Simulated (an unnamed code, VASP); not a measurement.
How long does r²SCAN take for Al2O3?

The system is a crystal of composition Al2O3. A relaxation of cell and atoms at the r²SCAN+rVV10 level (10 atoms, 8×8×8 k mesh) needed 92 s in the unnamed code, on 4 threads of an AMD EPYC (Zen 3).

Starting cell: 10 atoms, space group I4/mmm, edges of 7.267 Å, angles of 142.1°, 142.1° and 54.7°, 14.39 Å³ per atom. Relaxation of cell and atoms, run with the unnamed code. Settings: plane waves to 500 eV with PAW; an 8×8×8 k mesh; no spin polarisation. r²SCAN+rVV10 took 92 s on 4 threads of an AMD EPYC (Zen 3). Result: relaxed volume 14.78 Å³/atom, no gap.

The cell is the same as at the start above. Single point with forces, stress and fields on a grid, run with VASP 6.6.1. Settings: plane waves to 600 eV with PAW (Al, O); an 8×8×8 k mesh; no spin polarisation; PBEsol. Result: no gap, pressure 0.3 GPa, largest force 0.435 eV/Å.

The r²SCAN+rVV10 run was launched with:
    dft run input.yaml --threads 4 --pin off --max-ram 4608MiB --backend cpu --events-out ev --progress --plain --runs-dir out

Times are wall-clock times, each measured once on a host shared with other jobs, which makes it rough. The unnamed code was a development build of December 2026, and later builds may differ in speed. The results hold for the settings shown, and need not be converged.
